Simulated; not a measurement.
# What HF and r²SCAN cost for C4H8OS

C4H8OS (SMILES CC1(S)COC1) has 14 atoms, and is taken here as neutral and with spin multiplicity 1. A run at the r²SCAN-D4/def2-SVP level (128 basis functions) took 3.3 s, on 2 threads of an Arm Neoverse V2. Every run below took under ten seconds.

Neighbour distances include: C–S 1.83 Å, C–O 1.43 Å, C–C 1.51 to 1.54 Å, S–H 1.33 Å. Single points, computed with an electronic-structure code. Each one ran with 2 threads of an Arm Neoverse V2.

| Method | Basis | Energy (hartree) | HOMO–LUMO gap (eV) | Wall time | Notes |
| --- | --- | --- | --- | --- | --- |
| r²SCAN-D4 | def2-SVP (128 functions) | −630.15114 | 5.84 | 3.3 s | no search from other starts |
| HF | STO-3G (42 functions) | −621.28268 | – | 0.22 s |  |

No cost ratio is given, since the runs differ in settings.

The r²SCAN-D4/def2-SVP run was launched with `dft run input.yaml --threads 2 --pin off --max-ram 5220MiB --events-out events.jsonl --progress --plain --runs-dir runs`.

Each time is the wall time of a single run on a shared host, where other jobs can slow it. The times of the program are those of a development build of December 2026. Unless noted, its times include a search for a lower state from other starts. Results belong to these settings; their convergence is not shown here.
